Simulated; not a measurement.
# The cost of calculations on CH6S3Si

CH6S3Si (SMILES SC[SiH2]SS) has 11 atoms, and is taken here as neutral and with spin multiplicity 1. A run at the CCSD(T)/def2-TZVPP level (283 basis functions) needed 3.2 min, on 4 threads of an AMD EPYC 7R43 (Zen 3). Every run below took under five minutes.

Neighbour distances include: S–S 2.06 Å, Si–S 2.15 Å, C–S 1.81 Å, Si–C 1.88 Å. Single points, run with an electronic-structure code. Each one ran with 4 threads of an AMD EPYC 7R43 (Zen 3).

| Method | Basis | Energy (hartree) | Correlation energy (hartree) | HOMO–LUMO gap (eV) | Dipole (D) | Wall time | Notes |
| --- | --- | --- | --- | --- | --- | --- | --- |
| PBE-D4 | def2-TZVPP (283 functions) | −1525.16700 | – | 3.52 | 0.99 | 3.2 s | also forces |
| r²SCAN-D4 | def2-TZVPP (283 functions) | −1525.74642 | – | 3.97 | 1.02 | 6.0 s | also forces |
| PBE0-D4 | def2-TZVPP (283 functions) | −1525.29970 | – | 5.76 | – | 4.6 s |  |
| ωB97M-V | def2-TZVPP (283 functions) | −1525.76298 | – | 10.03 | 0.99 | 14 s | also forces |
| ωB97X-V | def2-TZVPP (283 functions) | −1525.63969 | – | 10.36 | – | 10 s |  |
| B2PLYP | def2-TZVPP (283 functions) | −1525.33241 | – | – | – | 7.5 s | 21 frozen orbitals |
| MP2 | def2-QZVPP (517 functions) | −1523.91891 | −0.89583 | – | – | 28 s | 21 frozen orbitals |
| CCSD(T) | def2-TZVPP (283 functions) | −1523.92077 | −0.94260 | – | – | 3.2 min | 21 frozen orbitals |

On like hardware and at like settings, r²SCAN-D4/def2-TZVPP took about 1.9 times as long as PBE-D4/def2-TZVPP, and ωB97M-V/def2-TZVPP about 4.4 times. No ratio to PBE-D4/def2-TZVPP is drawn for the other higher levels, since the runs differ in settings.

The CCSD(T)/def2-TZVPP run was launched with `dft run in.yaml --threads 4 --pin off --events-out ev --progress --plain --max-ram 10444MiB`.

Each time is the wall time of a single run on a host shared with other jobs, which makes it rough. The times of the program are those of a development build of December 2026. Unless noted, its times include a search for a lower state from other starts. Results belong to these settings; their convergence is not shown here.
